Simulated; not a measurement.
# Timings for SiH4SO: PBE, CCSD(T) and more

SiH4SO has 7 atoms, and is taken here as neutral and with spin multiplicity 1. A run at the CCSD(T)/def2-TZVPP level (171 basis functions) finished in 39 s, on 2 threads of an Arm Neoverse N1. Every run below took under a minute.

Neighbour distances include: Si–S 2.20 Å, Si–O 2.11 Å, S–H 1.34 Å, Si–H 1.52 Å. Single points, computed with an electronic-structure code. Settings: def2-TZVPP (171 functions). Each one ran with 2 threads of an Arm Neoverse N1.

| Method | Energy (hartree) | Correlation energy (hartree) | HOMO–LUMO gap (eV) | Wall time | Notes |
| --- | --- | --- | --- | --- | --- |
| PBE-D4 | −764.96698 | – | – | 2.5 s |  |
| r²SCAN-D4 | −765.26953 | – | – | 6.0 s |  |
| B3LYP-D4 | −765.41432 | – | – | 3.6 s |  |
| PBE0-D4 | −765.02437 | – | 5.34 | 3.8 s |  |
| ωB97M-V | −765.29290 | – | – | 12 s |  |
| CCSD(T) | −764.31457 | −0.61577 | – | 39 s | 11 frozen orbitals |

With matching settings and hardware, r²SCAN-D4 took about 2.4 times as long as PBE-D4, ωB97M-V about 4.8 times and CCSD(T) about 16 times.

The CCSD(T) run was launched with `dft run in.yaml --threads 2 --pin off --events-out ev --progress --plain --max-ram 4352MiB`.

Each time is the wall time of a single run on a host shared with other jobs, which makes it rough. The program was a development build of December 2026, and later builds may differ in speed. Unless noted, its times include a search for a lower state from other starts. Results belong to these settings; their convergence is not shown here.
